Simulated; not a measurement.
C4H7Li at 2 levels of theory: results, times and hardware

C4H7Li has 12 atoms, and is taken here as neutral and with spin multiplicity 1. A run at the r²SCAN-D4/def2-SVP level (100 basis functions) took 1.9 s, on 2 threads of an Arm Neoverse V2. Every run below took under ten seconds.

Neighbour distances: C–C 1.35 to 1.49 Å, Li–C 1.96 to 2.55 Å, C–H 1.08 to 1.12 Å, Li–H 1.91 Å. Single points, run with an electronic-structure code. Each run used 2 threads of an Arm Neoverse V2.

Method     Basis                     Energy (hartree)  Wall time  Notes
r²SCAN-D4  def2-SVP (100 functions)  −163.89270        1.9 s      no search from other starts
HF         STO-3G (32 functions)     −160.95502        0.14 s

No cost ratio is given, since the runs differ in settings.

The r²SCAN-D4/def2-SVP run was launched with:
    dft run input.yaml --threads 2 --pin off --max-ram 4350MiB --events-out events.jsonl --progress --plain --runs-dir runs

Times are wall-clock times, each measured once on a shared host, where other jobs can slow it. The program was a development build of December 2026, and later builds may differ in speed. Unless noted, its times include a search for a lower state from other starts. The results hold for the settings shown, and need not be converged.
